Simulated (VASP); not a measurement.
Li27Cl26: results and run times by method

The system is a supercell of composition Li27Cl26 with a charge of +1 per cell. A run at the r²SCAN level (53 atoms, 2×2×2 k mesh) took 14 min in VASP, on one NVIDIA H100 GPU and 4 MPI ranks on an AMD EPYC 7R13 (Zen 3).

Cell: 53 atoms, edges of 10.785 Å, angles of 60°, 16.74 Å³ per atom. Single points with forces and stress, computed with VASP 6.6.1. Settings: plane waves to 520 eV with PAW (Cl, Li_sv); a 2×2×2 k mesh; no spin polarisation.

Method  Largest force (eV/Å)  Wall time  Hardware                                               Notes
PBE     0.014                 26 min     1 MPI rank, Intel Xeon Platinum 8259CL (Cascade Lake)
r²SCAN  0.016                 14 min     1 × NVIDIA H100 + 4 MPI ranks, AMD EPYC 7R13 (Zen 3)   also field gradients

No ratio is drawn from the two times, since the runs differ in hardware and settings. The time of r²SCAN includes a first step with PBE, which took 5.1 min. A busy host probably lengthened the run of r²SCAN.

Each step of the r²SCAN run was launched with:
    mpirun -np 4 vasp_std > vasp.out

Each time is the wall time of a single run on a host shared with other jobs, which makes it rough. Other jobs may have used the GPU too. Results belong to these settings; their convergence is not shown here.
